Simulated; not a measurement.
# The cost of calculations on CHBP

CHBP has 4 atoms, and is taken here as neutral and with spin multiplicity 4, which need not be its ground state. A run at the CCSDT(Q)/cc-pVDZ level (51 basis functions) needed 3.6 min, on 1 thread of an Arm Neoverse V1. Every run below took under five minutes.

Neighbour distances: B–P 1.86 Å, B–C 1.40 Å, C–H 1.05 Å. The geometry need not be a minimum. Single points, computed with an electronic-structure code. Hardware for each run: 1 thread of an Arm Neoverse V1.

| Method | Basis | Energy (hartree) | Correlation energy (hartree) | Wall time | Notes |
| --- | --- | --- | --- | --- | --- |
| PBE | cc-pVDZ (51 functions) | −404.48226 | – | 14 s | unrestricted |
| B97M-V | cc-pVDZ (51 functions) | −404.66544 | – | 46 s | unrestricted |
| r²SCAN | cc-pVDZ (51 functions) | −404.67245 | – | 32 s | unrestricted |
| HF | cc-pVDZ (51 functions) | −403.75892 | – | 1.8 s | unrestricted |
| B3LYP | cc-pVDZ (51 functions) | −404.75586 | – | 12 s | unrestricted |
| PBE0 | cc-pVDZ (51 functions) | −404.52185 | – | 7.0 s | unrestricted |
| ωB97M-V | cc-pVDZ (51 functions) | −404.68114 | – | 39 s | unrestricted |
| B2PLYP | cc-pVDZ (51 functions) | −404.52890 | – | 13 s | 7 frozen orbitals; unrestricted |
| MP2 | cc-pVDZ (51 functions) | −403.99161 | −0.23269 | 2.9 s | 7 frozen orbitals; unrestricted; also forces |
| RPA@PBE | cc-pVDZ (51 functions) | −404.18902 | −0.46245 | 16 s | 7 frozen orbitals; unrestricted |
| SC-NEVPT2(13,9) | STO-3G (20 functions) | −399.84838 | – | 4.0 s | frozen core; restricted open-shell; scalar-relativistic |
| CCSD(T) | cc-pVDZ (51 functions) | −404.05077 | −0.29185 | 14 s | 7 frozen orbitals; unrestricted |
| CCSDT(Q) | cc-pVDZ (51 functions) | −404.05373 | −0.29482 | 3.6 min | 7 frozen orbitals; unrestricted |

No ratio to PBE/cc-pVDZ is drawn for the higher levels, because of different settings or searches for a lower state. ⟨S²⟩ of the unrestricted determinant reaches 3.99, against 3.75 for a pure spin state. CCSDT(Q)/cc-pVDZ lies 2.96 millihartree below CCSD(T)/cc-pVDZ.

The CCSDT(Q)/cc-pVDZ run was launched with `dft run in.yaml --threads 1 --pin off --events-out ev --progress --plain --max-ram 2393MiB`.

Times are wall-clock times, each measured once on a host shared with other jobs, which makes it rough. The program was a development build of December 2026, and later builds may differ in speed. Unless noted, its times include a search for a lower state from other starts. Results belong to these settings; their convergence is not shown here.
